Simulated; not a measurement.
# ZrN2H4F2 at 11 levels of theory: results, times and hardware

ZrN2H4F2 (SMILES [NH2][Zr]([NH2])([F])[F]) has 9 atoms, and is taken here as neutral and with spin multiplicity 1. A run at the CCSD(T)/def2-TZVPP level (236 basis functions) finished in 4.0 min, on 4 threads of an Arm Neoverse V2.

Neighbour distances: Zr–F 1.92 Å, Zr–N 2.02 to 2.03 Å, N–H 1.01 Å. Single points, computed with an electronic-structure code. Settings: core potential. Hardware for each run: 4 threads of an Arm Neoverse V2.

| Method | Basis | Energy (hartree) | Correlation energy (hartree) | HOMO–LUMO gap (eV) | Dipole (D) | Wall time | Notes |
| --- | --- | --- | --- | --- | --- | --- | --- |
| BLYP-D4 | def2-TZVPP (236 functions) | −358.99984 | – | 4.76 | – | 2.1 s |  |
| revPBE-D4 | def2-TZVPP (236 functions) | −359.00991 | – | 4.83 | – | 1.9 s |  |
| B97M-V | def2-TZVPP (236 functions) | −358.97518 | – | 5.37 | – | 8.0 s |  |
| r²SCAN-D4 | def2-TZVPP (236 functions) | −358.94291 | – | 5.32 | 2.68 | 4.0 s | also forces |
| HSE06-D4 | def2-TZVPP (236 functions) | −358.71204 | – | 6.36 | – | 2.7 s |  |
| LC-ωPBE | def2-TZVPP (236 functions) | −358.89858 | – | 11.70 | – | 2.3 s |  |
| PBE0-D4 | def2-TZVPP (236 functions) | −358.72730 | – | 7.15 | – | 2.5 s |  |
| PBE-QIDH | def2-TZVPP (236 functions) | −358.62635 | – | – | – | 4.9 s | 4 frozen orbitals |
| MP2 | def2-QZVPP (429 functions) | −358.47617 | −1.41943 | – | – | 13 s | 4 frozen orbitals |
| RPA@PBE | def2-TZVPP (236 functions) | −358.90525 | −1.95091 | – | – | 5.5 s | 4 frozen orbitals |
| CCSD(T) | def2-TZVPP (236 functions) | −358.38056 | −1.34317 | – | – | 4.0 min | 4 frozen orbitals |

At the same numerical settings on the same kind of machine, PBE-QIDH/def2-TZVPP took about 2.4 times as long as BLYP-D4/def2-TZVPP, RPA@PBE/def2-TZVPP about 2.7 times and CCSD(T)/def2-TZVPP about 120 times. No ratio to BLYP-D4/def2-TZVPP is drawn for r²SCAN-D4/def2-TZVPP or MP2/def2-QZVPP, since the runs differ in settings.

The CCSD(T)/def2-TZVPP run was launched with `dft run in.yaml --threads 4 --pin off --events-out ev --progress --plain --max-ram 10444MiB`.

Each time is the wall time of a single run on a host shared with other jobs, which makes it rough. The program was a development build of December 2026, and later builds may differ in speed. Unless noted, its times include a search for a lower state from other starts. The results hold for the settings shown, and need not be converged.
